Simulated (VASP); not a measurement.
MoB24N25: results and run times by method

The system is a slab of composition MoB24N25. A run at the HSE06 level (50 atoms, 1×1×1 k mesh) needed 43 min in VASP, with 4 MPI ranks on an AMD EPYC 9R14 (Zen 4).

Cell: 50 atoms, edges of 12.518, 12.518 and 15.000 Å, angles of 90°, 90° and 120°. Single points with forces, stress and populations, computed with VASP 6.6.1. Settings: plane waves to 520 eV with PAW (B, Mo_sv, N); a 1×1×1 k mesh; spin-polarised.

Method  Gap (eV)  Largest force (eV/Å)  Net moment (μB)  Wall time  Hardware                            Notes
PBEsol  1.64      0.329                 3.00             52 min     1 MPI rank, AMD EPYC (Zen 3)
HSE06   3.13      0.648                 3.00             43 min     4 MPI ranks, AMD EPYC 9R14 (Zen 4)  PRECFOCK = Fast

No cost ratio is given, since the runs differ in hardware and settings. From PBEsol to HSE06 the gap goes from 1.64 to 3.13 eV. The time of HSE06 includes a first step with PBE, which took 5.6 min.

Each step of the HSE06 run was launched with:
    mpirun -np 4 vasp_gam > vasp.out

Each time is the wall time of a single run on a host shared with other jobs, which makes it rough. Gaps lie between the cell's highest filled and lowest empty level on the k mesh. The results hold for the settings shown, and need not be converged.
